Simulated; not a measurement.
What HF and r²SCAN cost for CLiSi2

CLiSi2 has 4 atoms, and is taken here with a charge of −1 and with spin multiplicity 1. A run at the r²SCAN-D4/def2-SVPD level (80 basis functions) needed 7.2 s, on 1 thread of an Intel Xeon at 2.5 GHz (Skylake/Cascade Lake). Every run below took under ten seconds.

Neighbour distances: Si–Si 2.15 Å, Si–C 1.75 Å, Li–Si 2.94 Å, Li–C 1.85 Å. Single points, run with an electronic-structure code. Each one ran with 1 thread of an Intel Xeon at 2.5 GHz (Skylake/Cascade Lake).

Method     Basis                     Energy (hartree)  Wall time  Notes
r²SCAN-D4  def2-SVPD (80 functions)  −624.15731        7.2 s      no search from other starts
HF         STO-3G (28 functions)     −615.50495        3.9 s

No cost ratio is given, since the runs differ in settings. A busy host probably lengthened the run of HF/STO-3G.

The r²SCAN-D4/def2-SVPD run was launched with:
    dft run input.yaml --threads 1 --pin off --max-ram 2610MiB --events-out events.jsonl --progress --plain --runs-dir runs

Times are wall-clock times, each measured once on a host shared with other jobs, which makes it rough. The program was a development build of December 2026, and later builds may differ in speed. Unless noted, its times include a search for a lower state from other starts. Results belong to these settings; their convergence is not shown here.
